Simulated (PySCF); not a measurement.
# CBrF3Na at 4 levels of theory: results, times and hardware

CBrF3Na has 6 atoms, and is taken here with a charge of +1 and with spin multiplicity 1. A run at the HSE06/def2-TZVP level (204 basis functions) needed 11 s in PySCF, on 1 thread of an AMD EPYC 9R45 (Zen 5).

Neighbour distances: Na–Br 3.03 Å, C–Br 1.95 Å, Na–F 2.34 Å, C–F 1.29 to 1.36 Å. Single points, computed with PySCF 2.14.0 (with in-house routines). Settings: def2-TZVP (204 functions); density fitting. Each one ran with 1 thread of an AMD EPYC 9R45 (Zen 5).

| Method | Energy (hartree) | HOMO–LUMO gap (eV) | Wall time |
| --- | --- | --- | --- |
| LDA | −3067.44444 | 5.67 | 8.0 s |
| CAM-B3LYP-D3(BJ) | −3074.07520 | 9.80 | 4.9 s |
| HSE06 | −3073.34238 | 7.21 | 11 s |
| PBE0-D3(BJ) | −3073.32135 | 7.95 | 4.0 s |

On like hardware and at like settings, PBE0-D3(BJ) took about 0.50 times as long as LDA. A ratio under one can come from fewer iterations or a quieter host.

Each time is the wall time of a single run on a shared host, where other jobs can slow it. Results belong to these settings; their convergence is not shown here.
